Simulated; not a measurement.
# What PBE and r²SCAN cost for PdNi2Al3

The system is a crystal of composition PdNi2Al3. A run at the r²SCAN level (6 atoms, 12×12×4 k mesh) took 74 s, on 1 thread of an AMD EPYC 9R45 (Zen 5). Every run below took under five minutes.

Cell: 6 atoms, space group P4/mmm, edges of 2.935, 2.935 and 9.013 Å, angles of 90°, 12.94 Å³ per atom. Single points with forces, stress, bands on a path, DOS, Bader charges and populations, computed with an electronic-structure code. Settings: a 12×12×4 k mesh; no spin polarisation. Hardware for each run: 1 thread of an AMD EPYC 9R45 (Zen 5).

| Method | Basis | Gap (eV) | Pressure (GPa) | Largest force (eV/Å) | Wall time | Notes |
| --- | --- | --- | --- | --- | --- | --- |
| LDA | PAW, 420 eV | none | −9.9 | 0.013 | 50 s | also fields on a grid |
| PBE | PAW, 420 eV | none | 0.0 | 0.003 | 53 s |  |
| r²SCAN | PAW, 500 eV | none | −4.6 | 0.023 | 74 s | also fields on a grid |

No ratio to PBE is drawn for r²SCAN, since the runs differ in settings.

The r²SCAN run was launched with `dft run input.yaml --threads 1 --pin off --max-ram 2560MiB --backend cpu --events-out ev --progress --plain --runs-dir out`.

Times are wall-clock times, each measured once on a shared host, where other jobs can slow it. The program was a development build of December 2026, and later builds may differ in speed. The results hold for the settings shown, and need not be converged.
